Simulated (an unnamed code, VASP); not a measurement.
# What HSE06 cost for CaIr2Si2

The system is a crystal of composition CaIr2Si2. A run at the HSE06 level (5 atoms, 3×3×3 k mesh) finished in 5.1 min in VASP, with 1 MPI rank on an Intel Xeon 6975P-C (Granite Rapids).

Starting cell: 5 atoms, space group I4/mmm, edges of 4.236, 4.236 and 5.753 Å, angles of 68.4°, 68.4° and 90°, 17.63 Å³ per atom. Relaxation of cell and atoms, computed with the unnamed code. Further output: DOS, Bader charges, populations and fields on a grid. Settings: plane waves to 500 eV with PAW; a 7×7×7 k mesh; no spin polarisation; started from an earlier run; r²SCAN. Result: relaxed volume 16.67 Å³/atom, no gap.

Another cell: 5 atoms, space group I4/mmm, edges of 4.027, 4.027 and 5.750 Å, angles of 69.5°, 69.5° and 90°, 16.20 Å³ per atom. Single point with forces and stress, run with VASP 6.6.1. Settings: plane waves to 400 eV with PAW (Ca_sv, Ir, Si); a 3×3×3 k mesh; no spin polarisation. HSE06 took 5.1 min with 1 MPI rank on an Intel Xeon 6975P-C (Granite Rapids). Result: no gap, pressure 5.1 GPa, largest force 0.156 eV/Å.

The time of HSE06 includes a first step with PBE, which took 6.2 s.

Each step of the HSE06 run was launched with `mpirun -np 1 vasp_std > vasp.out`.

Each time is the wall time of a single run on a shared host, where other jobs can slow it. The 3×3×3 mesh is coarse, and a denser one would cost more. Results belong to these settings; their convergence is not shown here.
